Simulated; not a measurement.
# C6H21AlN2: results and run times by method

C6H21AlN2 has 30 atoms, and is taken here as neutral and with spin multiplicity 3, which need not be its ground state. A run at the PBE0-D4/def2-TZVP level (411 basis functions) finished in 99 s, on 4 threads of an Arm Neoverse V2. Every run below took under five minutes.

Neighbour distances: Al–N 2.22 Å, C–N 1.47 Å, Al–H 1.64 Å, C–H 1.11 to 1.12 Å. Single points, run with an electronic-structure code. Settings: def2-TZVP (411 functions); unrestricted; no search from other starts. Hardware for each run: 4 threads of an Arm Neoverse V2.
- PBE-D4 (started from an earlier run): 30 s; energy −592.50415 hartree
- r²SCAN-D4 (started from an earlier run): 2.5 min; energy −592.85439 hartree
- PBE0-D4: 99 s; energy −592.55586 hartree

No ratio to PBE-D4 is drawn for r²SCAN-D4 or PBE0-D4, because of different settings or a start from an earlier run.

The PBE0-D4 run was launched with `dft run in.yaml --threads 4 --pin off --events-out ev --progress --plain --max-ram 6963MiB`.

Times are wall-clock times, each measured once on a host shared with other jobs, which makes it rough. The times of the program are those of a development build of December 2026. The results hold for the settings shown, and need not be converged.
